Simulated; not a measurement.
# How long does B3LYP take for CH7BFInOSi?

CH7BFInOSi has 13 atoms, and is taken here with a charge of +1 and with spin multiplicity 2. A run at the B3LYP/def2-TZVP level (253 basis functions) needed 57 s, on 2 threads of an AMD EPYC 7R13 (Zen 3).

Neighbour distances include: In–F 1.95 Å, In–O 1.99 Å, In–C 2.12 Å, Si–C 1.87 Å. Single points, computed with an electronic-structure code. Settings: unrestricted. Each run used 2 threads of an AMD EPYC 7R13 (Zen 3).
- B3LYP (def2-TZVP, 253 functions; density fitting; core potential): 57 s; energy −721.79398 hartree
- ωB97M-V (STO-3G, 63 functions; also forces): 18 s; energy −6209.93026 hartree

No ratio is drawn from the two times, since the runs differ in settings.

The B3LYP/def2-TZVP run was launched with `dft run in.yaml --threads 2 --pin off --events-out ev --progress --plain --max-ram 32768MiB --backend cpu`.

Times are wall-clock times, each measured once on a host shared with other jobs, which makes it rough. The program was a development build of December 2026, and later builds may differ in speed. Unless noted, its times include a search for a lower state from other starts. The results hold for the settings shown, and need not be converged.
